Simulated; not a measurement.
# What BLYP and CCSD(T) cost for B2SiH6O

B2SiH6O (SMILES OBB[SiH3]) has 10 atoms, and is taken here as neutral and with spin multiplicity 1. A run at the CCSD(T)/def2-TZVPP level (219 basis functions) needed 91 s, on 2 threads of an Arm Neoverse V1. Every run below took under five minutes.

Neighbour distances include: B–Si 2.01 Å, B–O 1.36 Å, B–B 1.66 Å, Si–H 1.49 Å. Single points, run with an electronic-structure code. Hardware for each run: 2 threads of an Arm Neoverse V1.

| Method | Basis | Energy (hartree) | Correlation energy (hartree) | HOMO–LUMO gap (eV) | Dipole (D) | Wall time | Notes |
| --- | --- | --- | --- | --- | --- | --- | --- |
| BLYP-D4 | def2-TZVPP (219 functions) | −418.03730 | – | 3.27 | – | 2.7 s |  |
| revPBE-D4 | def2-TZVPP (219 functions) | −417.99020 | – | 3.24 | – | 2.4 s |  |
| B97M-V | def2-TZVPP (219 functions) | −418.00143 | – | 3.74 | – | 13 s |  |
| r²SCAN-D4 | def2-TZVPP (219 functions) | −417.97104 | – | 3.73 | 1.69 | 6.0 s | also forces |
| HF | x2c-TZVPPall (219 functions) | −417.38715 | – | – | – | 1.4 s |  |
| CAM-B3LYP-D4 | def2-TZVPP (219 functions) | −418.02464 | – | 7.95 | – | 3.9 s |  |
| HSE06-D4 | def2-TZVPP (219 functions) | −417.78249 | – | 4.62 | – | 3.6 s |  |
| PBE0-D4 | def2-TZVPP (219 functions) | −417.79720 | – | 5.41 | – | 3.1 s |  |
| B2PLYP | def2-TZVPP (219 functions) | −417.84619 | – | – | – | 6.0 s | 8 frozen orbitals |
| MP2 | def2-QZVPP (421 functions) | −417.33797 | −0.60281 | – | – | 24 s | 8 frozen orbitals |
| RPA@PBE | def2-TZVPP (219 functions) | −417.67599 | −1.00572 | – | – | 6.0 s | 8 frozen orbitals |
| CCSD(T) | def2-TZVPP (219 functions) | −417.35411 | −0.63399 | – | – | 91 s | 8 frozen orbitals |

On like hardware and at like settings, B2PLYP/def2-TZVPP took about 2.2 times as long as BLYP-D4/def2-TZVPP, RPA@PBE/def2-TZVPP about 2.2 times and CCSD(T)/def2-TZVPP about 34 times. No ratio to BLYP-D4/def2-TZVPP is drawn for r²SCAN-D4/def2-TZVPP or MP2/def2-QZVPP, since the runs differ in settings.

The CCSD(T)/def2-TZVPP run was launched with `dft run in.yaml --threads 2 --pin off --events-out ev --progress --plain --max-ram 4352MiB`.

Each time is the wall time of a single run on a host shared with other jobs, which makes it rough. The times of the program are those of a development build of December 2026. Unless noted, its times include a search for a lower state from other starts. Results belong to these settings; their convergence is not shown here.
